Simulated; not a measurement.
# What HF and r²SCAN cost for CH2NaOZn

CH2NaOZn has 6 atoms, and is taken here as neutral and with spin multiplicity 2. A run at the r²SCAN-D4/def2-SVP level (84 basis functions) took 3.9 s, on 2 threads of an Arm Neoverse V2. Every run below took under ten seconds.

Neighbour distances include: Na–Zn 2.74 Å, Zn–C 2.21 Å, Na–O 2.11 Å, Na–C 2.37 Å. No bond of normal length joins CNaOZn, H and H, which come within 0.82 Å. Single points, computed with an electronic-structure code. Settings: unrestricted. Each run used 2 threads of an Arm Neoverse V2.
- r²SCAN-D4 (def2-SVP, 84 functions; no search from other starts): 3.9 s; energy −2055.61165 hartree
- HF (STO-3G, 39 functions): 6.3 s; energy −2029.62924 hartree

No cost ratio is given, since the runs differ in settings. ⟨S²⟩ of the unrestricted determinant reaches 2.78, against 0.75 for a pure spin state.

The r²SCAN-D4/def2-SVP run was launched with `dft run input.yaml --threads 2 --pin off --max-ram 4350MiB --events-out events.jsonl --progress --plain --runs-dir runs`.

Each time is the wall time of a single run on a shared host, where other jobs can slow it. The program was a development build of December 2026, and later builds may differ in speed. Unless noted, its times include a search for a lower state from other starts. Results belong to these settings; their convergence is not shown here.
